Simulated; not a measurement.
# How long does MP2 take for Al6Sb6?

Al6Sb6 has 12 atoms, and is taken here as neutral and with spin multiplicity 1. A run at the MP2/def2-SVP level (264 basis functions) finished in 30 s, on 4 threads of an Arm Neoverse V2, building on an earlier run. Every run below took under five minutes.

Neighbour distances: Sb–Sb 3.29 Å, Al–Sb 2.50 to 3.16 Å, Al–Al 2.68 to 2.94 Å. Single points, run with an electronic-structure code. Each one ran with 4 threads of an Arm Neoverse V2.
- PBE-D4 (def2-SVP, 264 functions; no search from other starts; core potential; started from an earlier run): 12 s; energy −2895.26558 hartree, HOMO–LUMO gap 1.03 eV
- r²SCAN-D4 (def2-SVP, 264 functions; no search from other starts; core potential; started from an earlier run): 32 s; energy −2896.46117 hartree, HOMO–LUMO gap 1.18 eV
- HF (STO-3G, 216 functions; no search from other starts): 26 s; energy −38942.52923 hartree, HOMO–LUMO gap 5.74 eV
- PBE0-D4 (def2-SVP, 264 functions; no search from other starts; core potential; started from an earlier run; also forces): 32 s; energy −2895.44673 hartree, HOMO–LUMO gap 2.17 eV, dipole 1.73 D
- B2GP-PLYP (def2-mTZVPP, 348 functions; 54 frozen orbitals; core potential): 67 s; energy −2893.47263 hartree
- MP2 (def2-SVP, 264 functions; 54 frozen orbitals; no search from other starts; core potential; started from an earlier run): 30 s; energy −2887.95695 hartree, correlation energy −1.11590 hartree

No ratio to PBE-D4/def2-SVP is drawn for the higher levels, because of different settings or a start from an earlier run.

The MP2/def2-SVP run was launched with `dft run in.yaml --threads 4 --pin off --events-out ev --progress --plain --max-ram 6963MiB`.

Each time is the wall time of a single run on a shared host, where other jobs can slow it. The times of the program are those of a development build of December 2026. Unless noted, its times include a search for a lower state from other starts. Results belong to these settings; their convergence is not shown here.
